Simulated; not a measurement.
# What HF and r²SCAN cost for BSi2F

BSi2F has 4 atoms, and is taken here as neutral and with spin multiplicity 1. A run at the r²SCAN-D4/def2-SVP level (64 basis functions) took 2.5 s, on 1 thread of an Intel Xeon Platinum 8259CL (Cascade Lake). Every run below took under ten seconds.

Neighbour distances: Si–F 1.64 Å, B–Si 1.77 to 1.84 Å. Single points, computed with an electronic-structure code. Each run used 1 thread of an Intel Xeon Platinum 8259CL (Cascade Lake).
- r²SCAN-D4 (def2-SVP, 64 functions; no search from other starts): 2.5 s; energy −703.15026 hartree, HOMO–LUMO gap 2.18 eV
- HF (STO-3G, 28 functions): 0.53 s; energy −693.31720 hartree

No ratio is drawn from the two times, since the runs differ in settings.

The r²SCAN-D4/def2-SVP run was launched with `dft run input.yaml --threads 1 --pin off --max-ram 2610MiB --events-out events.jsonl --progress --plain --runs-dir runs`.

Each time is the wall time of a single run on a shared host, where other jobs can slow it. The program was a development build of December 2026, and later builds may differ in speed. Unless noted, its times include a search for a lower state from other starts. Results belong to these settings; their convergence is not shown here.
